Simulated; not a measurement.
C2H5FN at 2 levels of theory: results, times and hardware

C2H5FN (SMILES N[CH+]CF) has 9 atoms, and is taken here with a charge of +1 and with spin multiplicity 1. A geometry optimisation at the B3LYP-D4/def2-SVP level (81 basis functions) finished in 15 s, on 1 thread of an Intel Xeon Platinum 8375C (Ice Lake). Every run below took under a minute.

Neighbour distances at the start include: C–F 1.36 Å, C–N 1.28 Å, C–C 1.47 Å, N–H 1.02 Å. Geometry optimisations, run with an electronic-structure code. Settings: def2-SVP (81 functions).

Method    Energy (hartree)  Wall time  Hardware
B3LYP-D4  −233.36619        15 s       1 thread, Intel Xeon Platinum 8375C (Ice Lake)
PBE0      −233.10769        16 s       1 thread, Intel Xeon at 2.7 GHz

No cost ratio is given, since the runs differ in hardware.

The B3LYP-D4 run was launched with:
    dft run input.yaml --threads 1 --pin off --max-ram 2048MiB --backend cpu --events-out ev --progress --plain --runs-dir out

Times are wall-clock times, each measured once on a shared host, where other jobs can slow it. The program was a development build of December 2026, and later builds may differ in speed. Unless noted, its times include a search for a lower state from other starts. The results hold for the settings shown, and need not be converged.
